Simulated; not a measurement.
# Timings for C5H6FNO2: r²SCAN, CCSD(T) and more

C5H6FNO2 (SMILES NC(=O)C1=COC(F)C1) has 15 atoms, and is taken here as neutral and with spin multiplicity 1. A run at the CCSD(T)/def2-SVP level (156 basis functions) took 85 s, on 4 threads of an Arm Neoverse V1. Every run below took under five minutes.

Neighbour distances include: C–F 1.36 Å, C–O 1.22 to 1.41 Å, C–N 1.36 Å, C–C 1.34 to 1.53 Å. Single points, computed with an electronic-structure code. Each run used 4 threads of an Arm Neoverse V1.

| Method | Basis | Energy (hartree) | Correlation energy (hartree) | Wall time | Notes |
| --- | --- | --- | --- | --- | --- |
| MP2 | def2-TZVPP (363 functions) | −498.35480 | −1.70477 | 14 s | 9 frozen orbitals |
| CCSD(T) | def2-SVP (156 functions) | −497.51583 | −1.45130 | 85 s | 9 frozen orbitals |

No cost ratio is given, since the runs differ in settings.

Another geometry was used too. Neighbour distances include: C–F 1.38 Å, C–O 1.21 to 1.40 Å, C–N 1.36 Å, C–C 1.34 to 1.53 Å. Single point, run with an electronic-structure code. Settings: def2-SVP (156 functions); no search from other starts. r²SCAN-D4 took 2.6 s on 4 threads of an Arm Neoverse V1. Result: energy −498.55656 hartree.

The CCSD(T)/def2-SVP run was launched with `dft run input.yaml --threads 4 --pin off --max-ram 7830MiB --events-out events.jsonl --progress --plain --runs-dir runs`.

Each time is the wall time of a single run on a host shared with other jobs, which makes it rough. The times of the program are those of a development build of December 2026. Unless noted, its times include a search for a lower state from other starts. Results belong to these settings; their convergence is not shown here.
